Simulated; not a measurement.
# How long does r²SCAN take for CH3ClFSi2?

CH3ClFSi2 (SMILES C=[Si](Cl)[SiH]F) has 8 atoms, and is taken here as neutral and with spin multiplicity 2. A run at the r²SCAN-D4/def2-SVP level (97 basis functions) needed 3.3 s, on 2 threads of an Intel Xeon Platinum 8259CL (Cascade Lake). Every run below took under ten seconds.

Neighbour distances include: Si–Cl 2.07 Å, Si–Si 2.25 Å, Si–F 1.63 Å, Si–C 1.77 Å. Single points, computed with an electronic-structure code. Settings: unrestricted. Each run used 2 threads of an Intel Xeon Platinum 8259CL (Cascade Lake).
- r²SCAN-D4 (def2-SVP, 97 functions; no search from other starts): 3.3 s; energy −1178.35903 hartree
- HF (STO-3G, 40 functions): 1.0 s; energy −1162.93951 hartree

No cost ratio is given, since the runs differ in settings. ⟨S²⟩ of the unrestricted determinant reaches 1.33, against 0.75 for a pure spin state.

The r²SCAN-D4/def2-SVP run was launched with `dft run input.yaml --threads 2 --pin off --max-ram 4350MiB --events-out events.jsonl --progress --plain --runs-dir runs`.

Times are wall-clock times, each measured once on a shared host, where other jobs can slow it. The times of the program are those of a development build of December 2026. Unless noted, its times include a search for a lower state from other starts. The results hold for the settings shown, and need not be converged.
